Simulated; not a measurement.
# The cost of calculations on GeSiH5OF

GeSiH5OF (SMILES [OH][GeH]([F])[SiH3]) has 9 atoms, and is taken here as neutral and with spin multiplicity 1. A run at the CCSD(T)/def2-TZVPP level (222 basis functions) finished in 2.1 min, on 4 threads of an Arm Neoverse V1. Every run below took under five minutes.

Neighbour distances include: Ge–Si 2.38 Å, Ge–F 1.75 Å, Ge–O 1.77 Å, Ge–H 1.54 Å. Single points, run with an electronic-structure code. Hardware for each run: 4 threads of an Arm Neoverse V1.

| Method | Basis | Energy (hartree) | Correlation energy (hartree) | HOMO–LUMO gap (eV) | Dipole (D) | Wall time | Notes |
| --- | --- | --- | --- | --- | --- | --- | --- |
| LDA | def2-TZVPP (222 functions) | −2539.19221 | – | 6.00 | – | 1.1 s |  |
| revPBE-D4 | def2-TZVPP (222 functions) | −2544.45589 | – | 6.18 | – | 1.6 s |  |
| B97M-V | def2-TZVPP (222 functions) | −2544.20106 | – | 6.69 | – | 7.5 s |  |
| r²SCAN-D4 | def2-TZVPP (222 functions) | −2544.60992 | – | 6.72 | 1.80 | 4.1 s | also forces |
| CAM-B3LYP-D4 | def2-TZVPP (222 functions) | −2544.80974 | – | 10.58 | – | 2.9 s |  |
| HSE06-D4 | def2-TZVPP (222 functions) | −2544.14993 | – | 7.49 | – | 3.0 s |  |
| PBE0-D4 | def2-TZVPP (222 functions) | −2544.16406 | – | 8.26 | – | 2.7 s |  |
| PBE-QIDH | def2-TZVPP (222 functions) | −2543.72803 | – | – | – | 4.7 s | 16 frozen orbitals |
| MP2 | def2-QZVPP (423 functions) | −2542.92326 | −1.19140 | – | – | 17 s | 16 frozen orbitals |
| RPA@PBE | def2-TZVPP (222 functions) | −2542.99516 | −1.39850 | – | – | 3.7 s | 16 frozen orbitals |
| CCSD(T) | def2-TZVPP (222 functions) | −2542.60296 | −0.93105 | – | – | 2.1 min | 16 frozen orbitals |

At the same numerical settings on the same kind of machine, PBE-QIDH/def2-TZVPP took about 4.4 times as long as LDA/def2-TZVPP, RPA@PBE/def2-TZVPP about 3.5 times and CCSD(T)/def2-TZVPP about 120 times. No ratio to LDA/def2-TZVPP is drawn for r²SCAN-D4/def2-TZVPP or MP2/def2-QZVPP, since the runs differ in settings.

The CCSD(T)/def2-TZVPP run was launched with `dft run in.yaml --threads 4 --pin off --events-out ev --progress --plain --max-ram 10444MiB`.

Times are wall-clock times, each measured once on a host shared with other jobs, which makes it rough. The program was a development build of December 2026, and later builds may differ in speed. Unless noted, its times include a search for a lower state from other starts. The results hold for the settings shown, and need not be converged.
